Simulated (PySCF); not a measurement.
What CAM-B3LYP and PBE0 cost for C3H13BGaNO

C3H13BGaNO (SMILES B[N](C)[GaH2-][O+](C)C) has 20 atoms, and is taken here as neutral and with spin multiplicity 1. An NMR calculation at the PBE0/pcSseg-1 level (208 basis functions) needed 1.7 min in PySCF, on 1 thread of an Intel Xeon at 2.5 GHz. Every run below took under five minutes.

Neighbour distances include: Ga–O 2.13 Å, Ga–N 1.91 Å, C–O 1.41 to 1.42 Å, C–N 1.45 Å. TDDFT calculation with polarisability, computed with PySCF 2.14.0 (with in-house routines). Settings: def2-SVPD (265 functions); density fitting; continuum solvent, acetonitrile. CAM-B3LYP (6 singlets) took 3.1 min on 1 thread of an Intel Xeon at 2.5 GHz. Result: lowest singlet excitation 6.49 eV, HOMO–LUMO gap 9.61 eV.

The geometry is the same as above. NMR calculation, computed with PySCF 2.14.0 (with in-house routines). Settings: pcSseg-1 (208 functions); density fitting; continuum solvent, methanol. PBE0 took 1.7 min on 1 thread of an Intel Xeon at 2.5 GHz. Result: mean C shielding 127.7 ppm, mean H shielding 27.45 ppm, HOMO–LUMO gap 7.45 eV.

Times are wall-clock times, each measured once on a shared host, where other jobs can slow it. Results belong to these settings; their convergence is not shown here.
